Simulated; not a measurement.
# Timings for AlSiNH4ClF: HF and r²SCAN

AlSiNH4ClF (SMILES N[SiH2][Al]([F])[Cl]) has 9 atoms, and is taken here as neutral and with spin multiplicity 1. A run at the r²SCAN-D4/def2-SVP level (102 basis functions) needed 1.7 s, on 2 threads of an Intel Xeon Platinum 8259CL (Cascade Lake). Every run below took under ten seconds.

Neighbour distances include: Al–Cl 2.04 Å, Al–Si 2.43 Å, Al–F 1.67 Å, Si–N 1.73 Å. Single points, computed with an electronic-structure code. Hardware for each run: 2 threads of an Intel Xeon Platinum 8259CL (Cascade Lake).
- r²SCAN-D4 (def2-SVP, 102 functions; no search from other starts): 1.7 s; energy −1148.69863 hartree
- HF (STO-3G, 41 functions): 0.24 s; energy −1133.45848 hartree

No ratio is drawn from the two times, since the runs differ in settings.

The r²SCAN-D4/def2-SVP run was launched with `dft run input.yaml --threads 2 --pin off --max-ram 4350MiB --events-out events.jsonl --progress --plain --runs-dir runs`.

Each time is the wall time of a single run on a shared host, where other jobs can slow it. The program was a development build of December 2026, and later builds may differ in speed. Unless noted, its times include a search for a lower state from other starts. The results hold for the settings shown, and need not be converged.
